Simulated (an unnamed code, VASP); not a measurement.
# BeCr3: results and run times by method

The system is a crystal of composition BeCr3. A run at the HSE06 level (4 atoms, 4×4×4 k mesh) needed 13 min in VASP, with 4 MPI ranks on an AMD EPYC 9R14 (Zen 4).

Cell: 4 atoms, space group Pm-3m, edges of 3.511 Å, angles of 90°, 10.82 Å³ per atom. Single points with populations, run with VASP 6.6.1. Settings: plane waves to 520 eV with PAW (Be, Cr_pv); spin-polarised.

| Method | k mesh | Gap (eV) | Pressure (GPa) | Net moment (μB) | Wall time | Hardware | Notes |
| --- | --- | --- | --- | --- | --- | --- | --- |
| PBE | 6×6×6 | – | −1.0 | 0.00 | 55 s | 1 MPI rank, Intel Xeon Platinum 8488C (Sapphire Rapids) | total moment held; also fields on a grid |
| r²SCAN | 6×6×6 | none | −4.1 | 0.00 | 88 s | 1 MPI rank, Intel Xeon 6975P-C (Granite Rapids) |  |
| HSE06 | 4×4×4 | none | −8.8 | 0.18 | 13 min | 4 MPI ranks, AMD EPYC 9R14 (Zen 4) |  |

No ratio to PBE is drawn for r²SCAN or HSE06, since the runs differ in hardware and settings. The times of r²SCAN and HSE06 include a first step with PBE, which took 19 s and 8.6 s.

The starting cell is the same as above. Relaxations of cell and atoms, run with the unnamed code. Settings: no spin polarisation.

| Method | Basis | k mesh | Relaxed volume (Å³/atom) | Gap (eV) |
| --- | --- | --- | --- | --- |
| PBE | PAW, 420 eV | 14×14×14 | 10.79 | none |
| r²SCAN | PAW, 500 eV | 6×6×6 | 10.60 | none |

Each step of the HSE06 run was launched with `mpirun -np 4 vasp_std > vasp.out`.

Times are wall-clock times, each measured once on a host shared with other jobs, which makes it rough. The unnamed code was a development build of December 2026. Some runs may not have reached the lowest state. Results belong to these settings; their convergence is not shown here.
